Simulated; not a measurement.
# Al9N9: results and run times by method

The system is a slab of composition Al9N9. A run at the HSE06 level (18 atoms, 6×4×1 k mesh) finished in 2.1 min, on 4 threads of an Intel Xeon Platinum 8259CL (Cascade Lake).

Cell: 18 atoms, edges of 3.113, 4.403 and 26.452 Å, angles of 90°. Single points with fields on a grid, computed with an electronic-structure code. Settings: plane waves to 420 eV with PAW (an earlier set); no spin polarisation. Hardware for each run: 4 threads of an Intel Xeon Platinum 8259CL (Cascade Lake).
- PBE (14×10×1 mesh; also forces): 33 s; gap 2.65 eV, largest force 0.009 eV/Å
- HSE06 (6×4×1 mesh): 2.1 min; gap 3.89 eV

No ratio is drawn from the two times, since the runs differ in settings.

Another structure of this composition, at the start: 18 atoms, edges of 3.086, 4.364 and 26.344 Å, angles of 90°. Relaxation of the atoms, computed with an electronic-structure code. Settings: plane waves to 500 eV with PAW (an earlier set); a 7×5×1 k mesh; no spin polarisation. r²SCAN+rVV10 took 3.7 min on 4 threads of an Intel Xeon Platinum 8375C (Ice Lake). Result: gap 3.20 eV.

The HSE06 run was launched with `dft run input.yaml --threads 4 --pin off --max-ram 12288MiB --backend cpu --events-out ev --progress --plain --runs-dir out`.

Each time is the wall time of a single run on a host shared with other jobs, which makes it rough. The times of the program are those of a development build of December 2026. Gaps lie between the cell's highest filled and lowest empty level on the k mesh. The results hold for the settings shown, and need not be converged.
